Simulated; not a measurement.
# What HF and r²SCAN cost for C5H11N2

C5H11N2 (SMILES CN=CC1C[NH2+]C1) has 18 atoms, and is taken here with a charge of +1 and with spin multiplicity 1. A run at the r²SCAN-D4/def2-SVP level (153 basis functions) took 2.2 s, on 4 threads of an Arm Neoverse V1.

Neighbour distances: C–N 1.26 to 1.49 Å, C–C 1.51 to 1.54 Å, N–H 1.02 to 1.09 Å, C–H 1.08 to 1.09 Å. Single points, computed with an electronic-structure code. Hardware for each run: 4 threads of an Arm Neoverse V1.

| Method | Basis | Energy (hartree) | Wall time | Notes |
| --- | --- | --- | --- | --- |
| r²SCAN-D4 | def2-SVP (153 functions) | −305.96314 | 2.2 s | no search from other starts |
| HF | STO-3G (46 functions) | −300.72789 | 0.20 s |  |

No cost ratio is given, since the runs differ in settings.

The r²SCAN-D4/def2-SVP run was launched with `dft run input.yaml --threads 4 --pin off --max-ram 7830MiB --events-out events.jsonl --progress --plain --runs-dir runs`.

Each time is the wall time of a single run on a shared host, where other jobs can slow it. The times of the program are those of a development build of December 2026. Unless noted, its times include a search for a lower state from other starts. The results hold for the settings shown, and need not be converged.
